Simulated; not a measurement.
# CH3ClOSiZn at 11 levels of theory: results, times and hardware

CH3ClOSiZn has 8 atoms, and is taken here as neutral and with spin multiplicity 1. A run at the CCSD(T)/def2-TZVPP level (252 basis functions) needed 47 s, on 4 threads of an Intel Xeon 6975P-C (Granite Rapids).

Neighbour distances: C–Cl 1.82 Å, Si–C 1.92 Å, C–O 1.18 Å, Si–H 1.48 Å. No bond of normal length joins CH3ClOSi and Zn, which come within 3.42 Å. Single points, run with an electronic-structure code. Each one ran with 4 threads of an Intel Xeon 6975P-C (Granite Rapids).

| Method | Basis | Energy (hartree) | Correlation energy (hartree) | HOMO–LUMO gap (eV) | Dipole (D) | Wall time | Notes |
| --- | --- | --- | --- | --- | --- | --- | --- |
| LDA | def2-TZVPP (252 functions) | −2637.83991 | – | 3.06 | – | 0.90 s |  |
| revPBE-D4 | def2-TZVPP (252 functions) | −2644.01693 | – | 3.02 | – | 1.3 s |  |
| B97M-V | def2-TZVPP (252 functions) | −2643.71220 | – | 3.15 | – | 4.1 s |  |
| r²SCAN-D4 | def2-TZVPP (252 functions) | −2644.15023 | – | – | 2.32 | 2.6 s | also forces |
| HSE06-D4 | def2-TZVPP (252 functions) | −2643.61559 | – | 3.95 | – | 2.6 s |  |
| PBE0-D4 | def2-TZVPP (252 functions) | −2643.63715 | – | 4.74 | – | 2.3 s |  |
| r²SCANh-D4 | def2-TZVPP (252 functions) | −2644.12230 | – | 4.03 | – | 3.3 s |  |
| B2PLYP | def2-TZVPP (252 functions) | −2643.67272 | – | – | – | 3.6 s | 21 frozen orbitals |
| MP2 | def2-QZVPP (444 functions) | −2642.12778 | −1.28981 | – | – | 14 s | 21 frozen orbitals |
| RPA@PBE | def2-TZVPP (252 functions) | −2642.45914 | −1.78010 | – | – | 4.3 s | 21 frozen orbitals |
| CCSD(T) | def2-TZVPP (252 functions) | −2642.00858 | −1.23760 | – | – | 47 s | 21 frozen orbitals |

With matching settings and hardware, B2PLYP/def2-TZVPP took about 2.8 times as long as revPBE-D4/def2-TZVPP, RPA@PBE/def2-TZVPP about 3.3 times and CCSD(T)/def2-TZVPP about 36 times. No ratio to revPBE-D4/def2-TZVPP is drawn for r²SCAN-D4/def2-TZVPP or MP2/def2-QZVPP, since the runs differ in settings.

The CCSD(T)/def2-TZVPP run was launched with `dft run in.yaml --threads 4 --pin off --events-out ev --progress --plain --max-ram 10444MiB`.

Each time is the wall time of a single run on a shared host, where other jobs can slow it. The program was a development build of December 2026, and later builds may differ in speed. Unless noted, its times include a search for a lower state from other starts. Results belong to these settings; their convergence is not shown here.
